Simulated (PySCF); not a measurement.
# C3H10O2Si2 at 2 levels of theory: results, times and hardware

C3H10O2Si2 (SMILES CO[SiH]1CC[SiH2]O1) has 17 atoms, and is taken here as neutral and with spin multiplicity 1. An NMR calculation at the PBE0/pcSseg-1 level (183 basis functions) took 22 s in PySCF, on 1 thread of an Intel Xeon Platinum 8375C (Ice Lake). Every run below took under a minute.

Neighbour distances include: Si–O 1.61 to 1.64 Å, Si–C 1.89 to 1.91 Å, C–O 1.40 Å, C–C 1.53 Å. NMR calculations, run with PySCF 2.14.0 (with in-house routines). Settings: pcSseg-1 (183 functions); density fitting. Each one ran with 1 thread of an Intel Xeon Platinum 8375C (Ice Lake).
- CAM-B3LYP (also field gradients): 33 s; mean C shielding 161.2 ppm, mean H shielding 28.75 ppm, HOMO–LUMO gap 10.99 eV
- PBE0: 22 s; mean C shielding 162.8 ppm, mean H shielding 28.63 ppm, HOMO–LUMO gap 8.59 eV

No ratio is drawn from the two times, since the runs differ in settings.

Times are wall-clock times, each measured once on a shared host, where other jobs can slow it. Results belong to these settings; their convergence is not shown here.
